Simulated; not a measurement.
# C3H12AlN at 11 levels of theory: results, times and hardware

C3H12AlN has 17 atoms, and is taken here with a charge of −1 and with spin multiplicity 2. A run at the CCSD(T)/def2-SVP level (134 basis functions) needed 32 s, on 8 threads of an Arm Neoverse V2. Every run below took under a minute.

Neighbour distances: C–N 1.43 Å, Al–H 1.65 Å, C–H 1.10 to 1.12 Å. No bond of normal length joins C3H9N and AlH3, which come within 3.16 Å. Single points, run with an electronic-structure code. Settings: def2-SVP (134 functions); unrestricted. Each one ran with 8 threads of an Arm Neoverse V2.

| Method | Energy (hartree) | Correlation energy (hartree) | Wall time | Notes |
| --- | --- | --- | --- | --- |
| BLYP | −418.33637 | – | 1.4 s |  |
| PBE | −418.06802 | – | 1.5 s |  |
| r²SCAN | −418.32074 | – | 3.3 s |  |
| HF | −416.68599 | – | 0.85 s |  |
| B3LYP | −418.49174 | – | 1.8 s |  |
| PBE0-D4 | −418.14164 | – | 1.8 s |  |
| ωB97M-V | −418.31160 | – | 6.3 s |  |
| B2PLYP | −418.11651 | – | 2.0 s | 9 frozen orbitals |
| MP2 | −417.38211 | −0.69612 | 0.92 s | 9 frozen orbitals |
| RPA@PBE | −417.86510 | −1.22456 | 2.3 s | 9 frozen orbitals |
| CCSD(T) | −417.48269 | −0.79669 | 32 s | 9 frozen orbitals |

No ratio to PBE is drawn for the higher levels, because of different settings or searches for a lower state. MP2 gives 87 % of the correlation energy of CCSD(T).

The CCSD(T) run was launched with `dft run job.yaml --threads 8 --pin off --max-ram 17400MiB --events-out events.jsonl --progress --plain --runs-dir runs`.

Each time is the wall time of a single run on a host shared with other jobs, which makes it rough. The times of the program are those of a development build of December 2026. Unless noted, its times include a search for a lower state from other starts. The results hold for the settings shown, and need not be converged.
